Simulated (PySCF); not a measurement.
# C4H10Ge at 2 levels of theory: results, times and hardware

C4H10Ge (SMILES C=CC[CH2][GeH3]) has 15 atoms, and is taken here as neutral and with spin multiplicity 1. An NMR calculation at the PBE0/pcSseg-1 level (159 basis functions) needed 16 s in PySCF, on 1 thread of an Arm Neoverse V1. Every run below took under five minutes.

Neighbour distances: Ge–C 1.97 Å, C–C 1.33 to 1.53 Å, Ge–H 1.54 Å, C–H 1.09 to 1.11 Å. NMR calculations, computed with PySCF 2.14.0 (with in-house routines). Settings: density fitting. Each run used 1 thread of an Arm Neoverse V1.
- PBE0 (pcSseg-1, 159 functions; continuum solvent, water): 16 s; mean C shielding 104.3 ppm, mean H shielding 27.73 ppm, HOMO–LUMO gap 7.76 eV
- ωB97X-D (pcSseg-2, 347 functions): 81 s; mean C shielding 101.9 ppm, mean H shielding 27.86 ppm, HOMO–LUMO gap 11.17 eV

No ratio is drawn from the two times, since the runs differ in settings.

Each time is the wall time of a single run on a shared host, where other jobs can slow it. The results hold for the settings shown, and need not be converged.
